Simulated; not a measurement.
# Mo31AlS64: results and run times by method

The system is a supercell of composition Mo31AlS64. A run at the HSE06 level (96 atoms, 1×1×1 shifted k mesh) took 2.0 min, on one NVIDIA H100 GPU and 4 threads of an AMD EPYC 7R13 (Zen 3), building on an earlier run. Every run below took under five minutes.

Cell: 96 atoms, edges of 12.489, 12.489 and 12.083 Å, angles of 90°, 90° and 120°, 17.00 Å³ per atom. Single points with forces, run with an electronic-structure code. Settings: spin-polarised; total moment held. Each run used one NVIDIA H100 GPU and 4 threads of an AMD EPYC 7R13 (Zen 3).

| Method | Basis | k mesh | Gap (eV) | Largest force (eV/Å) | Net moment (μB) | Wall time | Notes |
| --- | --- | --- | --- | --- | --- | --- | --- |
| PBE | PAW (an earlier set), 420 eV | 2×2×2 shifted | 0.13 | 0.143 | 1.00 | 43 s | started from an earlier run; also populations, field gradients and analysis of states |
| r²SCAN | PAW (an earlier set), 500 eV | 1×1×1 shifted | 0.45 | 0.212 | 1.00 | 16 s |  |
| HSE06 | PAW (an earlier set), 420 eV | 1×1×1 shifted | – | 0.561 | – | 2.0 min | started from an earlier run; also populations, field gradients and analysis of states |

No ratio to PBE is drawn for r²SCAN or HSE06, since the runs differ in settings. At one k point in this cell, the results of HSE06 may be off.

Times are wall-clock times, each measured once on a host shared with other jobs, which makes it rough. Other jobs may have used the GPU too. The program was a development build of December 2026, and later builds may differ in speed. With spin, its times can include a search for a lower state. Gaps lie between the cell's highest filled and lowest empty level on the k mesh. Results belong to these settings; their convergence is not shown here.
